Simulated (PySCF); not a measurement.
# How long does CAM-B3LYP take for DyH2OBr3?

DyH2OBr3 has 7 atoms, and is taken here with a charge of −1 and with spin multiplicity 1. A run at the CAM-B3LYP level (151 basis functions) needed 15 s in PySCF, on 4 threads of an Arm Neoverse V1, building on an earlier run. Every run below took under a minute.

Neighbour distances: Dy–Br 2.86 to 2.91 Å, Dy–O 2.56 Å, Dy–H 2.75 Å, O–H 0.98 Å. Single points with forces, run with PySCF 2.14.0. Settings: Dy lcecp-0-SVP with ECP56, Br def2-SVP, O def2-SVP, H def2-SVP (151 functions); density fitting; 10 f electrons in the core, outside the multiplicity; started from an earlier run. Each one ran with 4 threads of an Arm Neoverse V1.

| Method | Energy (hartree) | HOMO–LUMO gap (eV) | Wall time |
| --- | --- | --- | --- |
| CAM-B3LYP | −7829.52948 | 8.02 | 15 s |
| TPSSh | −7828.95926 | 5.38 | 12 s |

No cost ratio is given, because of a start from an earlier run.

The CAM-B3LYP run was launched with `OMP_NUM_THREADS=4 python run.py`.

Times are wall-clock times, each measured once on a shared host, where other jobs can slow it. The results hold for the settings shown, and need not be converged.
